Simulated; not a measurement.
C5H3N3: results and run times by method

C5H3N3 (SMILES N#Cc1cncnc1) has 11 atoms, and is taken here as neutral and with spin multiplicity 3, which need not be its ground state. A run at the PBE0/def2-SVPD level (184 basis functions) took 35 s, on 2 threads of an Arm Neoverse V2. Every run below took under a minute.

Neighbour distances: C–N 1.17 to 1.34 Å, C–C 1.42 to 1.43 Å, C–H 1.10 to 1.11 Å. Single point, run with an electronic-structure code. Settings: def2-SVPD (184 functions); unrestricted. PBE0 took 35 s on 2 threads of an Arm Neoverse V2. Result: energy −355.76129 hartree.

Another geometry was used too. Neighbour distances: C–N 1.15 to 1.32 Å, C–C 1.40 to 1.41 Å, C–H 1.08 Å. Single point, run with an electronic-structure code. Settings: def2-SVP (127 functions); unrestricted; no search from other starts. r²SCAN-D4 took 8.4 s on 2 threads of an Arm Neoverse V2. Result: energy −355.96466 hartree.

The PBE0/def2-SVPD run was launched with:
    dft run input.yaml --threads 2 --pin off --max-ram 5220MiB --events-out events.jsonl --progress --plain --runs-dir runs

Times are wall-clock times, each measured once on a host shared with other jobs, which makes it rough. The times of the program are those of a development build of December 2026. Unless noted, its times include a search for a lower state from other starts. The results hold for the settings shown, and need not be converged.
